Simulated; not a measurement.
# Timings for MnN3H9F3: PBE, MP2 and more

MnN3H9F3 has 16 atoms, and is taken here with a charge of −1 and with spin multiplicity 4, which need not be its ground state. A run at the MP2/def2-SVPD level (235 basis functions) took 26 s, on 4 threads of an Intel Xeon Platinum 8488C (Sapphire Rapids), building on an earlier run. Every run below took under five minutes.

Neighbour distances: Mn–F 1.93 to 2.18 Å, Mn–N 2.09 to 2.10 Å, N–H 1.02 to 1.04 Å. No bond of normal length joins MnN2H6F3 and NH3, which come within 1.83 Å. Single points, computed with an electronic-structure code. Settings: unrestricted; no search from other starts; started from an earlier run. Each one ran with 4 threads of an Intel Xeon Platinum 8488C (Sapphire Rapids).

| Method | Basis | Energy (hartree) | Correlation energy (hartree) | Wall time | Notes |
| --- | --- | --- | --- | --- | --- |
| PBE-D4 | def2-TZVPD (360 functions) | −1619.92821 | – | 28 s |  |
| r²SCAN-D4 | def2-TZVPD (360 functions) | −1620.40377 | – | 47 s |  |
| HF | 6-31G (99 functions) | −1616.62436 | – | 4.7 s |  |
| HSE06-D4 | def2-TZVPD (360 functions) | −1619.91012 | – | 50 s |  |
| PBE0-D4 | def2-TZVPD (360 functions) | −1619.93995 | – | 59 s |  |
| r²SCAN0-D4 | def2-TZVPD (360 functions) | −1620.30362 | – | 82 s |  |
| MP2 | def2-SVPD (235 functions) | −1617.92184 | −1.52157 | 26 s | 11 frozen orbitals |

No ratio to PBE-D4/def2-TZVPD is drawn for the higher levels, because of different settings or a start from an earlier run. The highest filled level lies above zero in at least one run, where the extra charge is then held only by the finite basis. ⟨S²⟩ of the unrestricted determinant reaches 4.39, against 3.75 for a pure spin state.

The MP2/def2-SVPD run was launched with `dft run in.yaml --threads 4 --pin off --events-out ev --progress --plain --max-ram 8704MiB`.

Times are wall-clock times, each measured once on a shared host, where other jobs can slow it. The program was a development build of December 2026, and later builds may differ in speed. Results belong to these settings; their convergence is not shown here.
